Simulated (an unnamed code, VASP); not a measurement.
# How long does r²SCAN take for W16In6As6?

The system is an interface cell of composition W16In6As6. A relaxation of the atoms at the r²SCAN+rVV10 level (28 atoms, 7×5×1 k mesh) took 78 s in the unnamed code, on one NVIDIA H100 GPU and 2 threads of an AMD EPYC 7R13 (Zen 3).

Starting cell: 28 atoms, edges of 4.301, 6.082 and 32.672 Å, angles of 90°. Relaxation of the atoms, run with the unnamed code. Settings: plane waves to 500 eV with PAW; a 7×5×1 k mesh; no spin polarisation. r²SCAN+rVV10 took 78 s on one NVIDIA H100 GPU and 2 threads of an AMD EPYC 7R13 (Zen 3). Result: no gap.

Another structure of this composition: 28 atoms, edges of 4.375, 6.187 and 32.507 Å, angles of 90°. Single point with forces and stress, computed with VASP 6.6.1. Settings: plane waves to 400 eV with PAW (As, In_d, W_sv); a 5×4×1 k mesh; no spin polarisation; PBE. Result: no gap, largest force 0.040 eV/Å.

Each time is the wall time of a single run on a shared host, where other jobs can slow it. Other jobs may have used the GPU too. The times of the unnamed code are those of a development build of December 2026. The results hold for the settings shown, and need not be converged.
